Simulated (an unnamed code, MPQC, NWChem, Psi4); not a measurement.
# Timings for CH3FO: BLYP, CCSD(T) and more

CH3FO (SMILES OCF) has 6 atoms, and is taken here as neutral and with spin multiplicity 1. A run at the CCSD(T)/aug-cc-pVDZ level (96 basis functions) finished in 22 s in the unnamed code, on 1 thread of an Arm Neoverse V2.

Neighbour distances: C–F 1.38 Å, C–O 1.37 Å, O–H 0.96 Å, C–H 1.09 to 1.10 Å. Single points, computed with the unnamed code.

| Method | Basis | Energy (hartree) | Correlation energy (hartree) | Wall time | Hardware | Notes |
| --- | --- | --- | --- | --- | --- | --- |
| BLYP | STO-3G (18 functions) | −211.86295 | – | 1.1 s | 1 thread, Arm Neoverse V1 |  |
| revPBE | STO-3G (18 functions) | −211.89997 | – | 1.1 s | 1 thread, Arm Neoverse V1 |  |
| r²SCAN | STO-3G (18 functions) | −211.88563 | – | 2.4 s | 1 thread, Arm Neoverse V1 |  |
| HF | STO-3G (18 functions) | −211.00277 | – | 0.10 s | 1 thread, Arm Neoverse V1 |  |
| B3LYP | STO-3G (18 functions) | −211.94461 | – | 1.1 s | 1 thread, Arm Neoverse V1 |  |
| PBE0 | STO-3G (18 functions) | −211.76897 | – | 1.1 s | 1 thread, Arm Neoverse V1 |  |
| ωB97M-V | STO-3G (18 functions) | −211.95557 | – | 19 s | 1 thread, Arm Neoverse V1 |  |
| B2PLYP | STO-3G (18 functions) | −211.67648 | – | 1.4 s | 1 thread, Arm Neoverse V1 | 3 frozen orbitals |
| MP2 | STO-3G (18 functions) | −211.10215 | −0.09938 | 0.10 s | 1 thread, Arm Neoverse V1 | 3 frozen orbitals |
| RPA@PBE | STO-3G (18 functions) | −211.20424 | −0.22428 | 1.6 s | 1 thread, Arm Neoverse V1 | 3 frozen orbitals |
| CCSD(T) | STO-3G (18 functions) | −211.13586 | −0.13309 | 0.16 s | 1 thread, Arm Neoverse V1 | 3 frozen orbitals |
| CCSD(T) | aug-cc-pVDZ (96 functions) | −214.52798 | −0.58784 | 22 s | 1 thread, Arm Neoverse V2 | 3 frozen orbitals |
| CCSDT | STO-3G (18 functions) | −211.13636 | −0.13359 | 0.48 s | 1 thread, Arm Neoverse V1 | 3 frozen orbitals |
| CCSDT(Q) | STO-3G (18 functions) | −211.13640 | −0.13364 | 0.56 s | 1 thread, Arm Neoverse V1 | 3 frozen orbitals |
| CCSDTQ | STO-3G (18 functions) | −211.13640 | −0.13364 | 14 s | 1 thread, Arm Neoverse V1 | 3 frozen orbitals |
| full CI | STO-3G (18 functions) | −211.13640 | – | 46 s | 1 thread, Arm Neoverse V1 | 3 frozen orbitals |

On like hardware and at like settings, ωB97M-V/STO-3G took about 18 times as long as BLYP/STO-3G, RPA@PBE/STO-3G about 1.5 times and full CI/STO-3G about 42 times. No ratio to BLYP/STO-3G is drawn for some of the others, because of different hardware or settings or a very short run. CCSDTQ/STO-3G lies 0.54 millihartree below CCSD(T)/STO-3G.

The geometry is the same as above. Single points, computed with NWChem 7.3.0. Hardware for each run: 1 thread of an AMD EPYC 9R45 (Zen 5).

| Method | Basis | Energy (hartree) | Correlation energy (hartree) | HOMO–LUMO gap (eV) | Dipole (D) | Notes |
| --- | --- | --- | --- | --- | --- | --- |
| BLYP | def2-SVP (57 functions) | −214.75319 | – | – | 1.69 | also forces |
| r²SCAN | 3-21G (33 functions) | −213.66461 | – | – | – |  |
| HF | def2-SVP (57 functions) | −213.73863 | – | 18.26 | 2.10 | also forces |
| PBE0 | def2-SVP (57 functions) | −214.57971 | – | 10.56 | 1.84 | also forces |
| MP2 | 3-21G (33 functions) | −213.04881 | −0.32186 | – | – | 3 frozen orbitals |

On like hardware and at like settings, PBE0/def2-SVP took about as long as BLYP/def2-SVP. No ratio to BLYP/def2-SVP is drawn for r²SCAN/3-21G or MP2/3-21G, since the runs differ in settings.

The geometry is the same as above. Single points, computed with Psi4 1.11.

| Method | Basis | Energy (hartree) | Correlation energy (hartree) | HOMO–LUMO gap (eV) | Dipole (D) | Hardware | Notes |
| --- | --- | --- | --- | --- | --- | --- | --- |
| revPBE | aug-cc-pVDZ (96 functions) | −214.93448 | – | 6.62 | 1.73 | 1 thread, Intel Xeon Platinum 8488C (Sapphire Rapids) | also forces |
| M06-L | aug-cc-pVDZ (96 functions) | −214.96922 | – | 7.34 | 1.77 | 1 thread, Intel Xeon Platinum 8488C (Sapphire Rapids) | also forces |
| PBE0 | aug-cc-pVDZ (96 functions) | −214.78076 | – | 9.00 | 1.83 | 1 thread, Intel Xeon Platinum 8488C (Sapphire Rapids) |  |
| MP2 | STO-3G (18 functions) | −211.10215 | −0.09938 | – | – | 1 thread, AMD EPYC 9R45 (Zen 5) | 3 frozen orbitals |

The geometry is the same as above. Single points with forces, computed with MPQC 2.3.1. Settings: started from an earlier run. Hardware for each run: 1 thread of an Arm Neoverse V2.

| Method | Basis | Energy (hartree) | Correlation energy (hartree) | HOMO–LUMO gap (eV) | Notes |
| --- | --- | --- | --- | --- | --- |
| BLYP | def2-SVP (57 functions) | −214.75319 | – | 7.51 |  |
| PBE0 | def2-SVP (57 functions) | −214.57971 | – | 10.56 |  |
| MP2 | STO-3G (18 functions) | −211.10215 | −0.09938 | – | 3 frozen orbitals |

No ratio to BLYP/def2-SVP is drawn for PBE0/def2-SVP or MP2/STO-3G, since the runs differ in settings.

The CCSD(T)/aug-cc-pVDZ run was launched with `dft run in.yaml --threads 1 --pin off --max-ram 2610MiB --events-out events.jsonl --progress --plain --runs-dir runs`.

Each time is the wall time of a single run on a host shared with other jobs, which makes it rough. The times of the unnamed code are those of a development build of December 2026. Unless noted, its times include a search for a lower state from other starts. Results belong to these settings; their convergence is not shown here.
